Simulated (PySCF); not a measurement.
Timings for C12H15N: WP04 and PBE0

C12H15N (SMILES C=C1C=CC=CC=C1N1CCCC1) has 28 atoms, and is taken here as neutral and with spin multiplicity 1. An NMR calculation at the PBE0/pcSseg-1 level (296 basis functions) needed 53 s in PySCF, on 2 threads of an AMD EPYC 9R45 (Zen 5). Every run below took under a minute.

Neighbour distances: C–N 1.37 to 1.46 Å, C–C 1.35 to 1.52 Å, C–H 1.09 to 1.11 Å. NMR calculations, computed with PySCF 2.14.0 (with in-house routines). Settings: pcSseg-1 (296 functions); density fitting. Each one ran with 2 threads of an AMD EPYC 9R45 (Zen 5).

Method  Mean C shielding (ppm)  Mean H shielding (ppm)  HOMO–LUMO gap (eV)  Wall time  Notes
PBE0    83.9                    27.36                   4.12                53 s       also field gradients and a triplet excitation
WP04    71.6                    27.86                   3.29                44 s

No cost ratio is given, since the runs differ in settings.

Each time is the wall time of a single run on a host shared with other jobs, which makes it rough. Results belong to these settings; their convergence is not shown here.
